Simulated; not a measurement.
# What HF and r²SCAN cost for CH5LiOSi

CH5LiOSi has 9 atoms, and is taken here as neutral and with spin multiplicity 1. A run at the r²SCAN-D4/def2-SVP level (80 basis functions) took 5.1 s, on 1 thread of an Arm Neoverse N1. Every run below took under ten seconds.

Neighbour distances include: Si–O 1.62 Å, Li–Si 2.54 Å, C–O 1.40 Å, Li–O 1.98 Å. Single points, run with an electronic-structure code. Each run used 1 thread of an Arm Neoverse N1.
- r²SCAN-D4 (def2-SVP, 80 functions; no search from other starts): 5.1 s; energy −412.99186 hartree
- HF (STO-3G, 29 functions): 0.31 s; energy −407.09016 hartree

No cost ratio is given, since the runs differ in settings.

The r²SCAN-D4/def2-SVP run was launched with `dft run input.yaml --threads 1 --pin off --max-ram 2610MiB --events-out events.jsonl --progress --plain --runs-dir runs`.

Times are wall-clock times, each measured once on a shared host, where other jobs can slow it. The times of the program are those of a development build of December 2026. Unless noted, its times include a search for a lower state from other starts. The results hold for the settings shown, and need not be converged.
